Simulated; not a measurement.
# The cost of calculations on MoH2SO2F2

MoH2SO2F2 has 8 atoms, and is taken here as neutral and with spin multiplicity 3, which need not be its ground state. A run at the PBE0/def2-SVPD level (169 basis functions) needed 43 s, on 2 threads of an Arm Neoverse V1. Every run below took under a minute.

Neighbour distances include: Mo–S 2.32 Å, Mo–F 1.83 to 1.91 Å, Mo–O 1.67 to 1.84 Å, S–H 1.35 Å. Single point, run with an electronic-structure code. Settings: def2-SVPD (169 functions); unrestricted; core potential. PBE0 took 43 s on 2 threads of an Arm Neoverse V1. Result: energy −816.90904 hartree.

Another geometry was used too. Neighbour distances include: Mo–S 2.34 Å, Mo–F 1.79 to 1.81 Å, Mo–O 1.62 to 1.76 Å, S–H 1.34 Å. Single point, run with an electronic-structure code. Settings: def2-SVP (115 functions); unrestricted; no search from other starts; core potential. r²SCAN-D4 took 7.2 s on 2 threads of an Arm Neoverse V1. Result: energy −817.21477 hartree.

The PBE0/def2-SVPD run was launched with `dft run input.yaml --threads 2 --pin off --max-ram 5220MiB --events-out events.jsonl --progress --plain --runs-dir runs`.

Each time is the wall time of a single run on a host shared with other jobs, which makes it rough. The program was a development build of December 2026, and later builds may differ in speed. Unless noted, its times include a search for a lower state from other starts. The results hold for the settings shown, and need not be converged.
